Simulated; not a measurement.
The cost of calculations on In32CP31

The system is a supercell of composition In32CP31 with a charge of +2 per cell. A run at the HSE06 level (64 atoms, 1×1×1 shifted k mesh) took 1.8 min, on one NVIDIA H100 GPU and 4 threads of an AMD EPYC 7R13 (Zen 3). Every run below took under five minutes.

Cell: 64 atoms, edges of 11.756 Å, angles of 90°, 25.39 Å³ per atom. Single points with forces, populations, fields on a grid and analysis of states, run with an electronic-structure code. Settings: a 1×1×1 shifted k mesh; spin-polarised; symmetry off. Each one ran with one NVIDIA H100 GPU and 4 threads of an AMD EPYC 7R13 (Zen 3).

Method  Basis        Gap (eV)  Largest force (eV/Å)  Net moment (μB)  Wall time
r²SCAN  PAW, 500 eV  none      0.037                 0.96             18 s
HSE06   PAW, 420 eV  –         0.090                 –                1.8 min

No ratio is drawn from the two times, since the runs differ in settings. At one k point in this cell, the results of HSE06 may be off.

The HSE06 run was launched with:
    dft run in.yaml --threads 4 --pin off --max-ram 42750MiB --runs-dir r --events-out ev --progress --plain --backend cuda --devices 0, --max-vram 37GiB

Times are wall-clock times, each measured once on a host shared with other jobs, which makes it rough. Other jobs may have used the GPU too. The times of the program are those of a development build of December 2026. With spin, its times can include a search for a lower state. The 1×1×1 mesh is coarse, and a denser one would cost more. The results hold for the settings shown, and need not be converged.
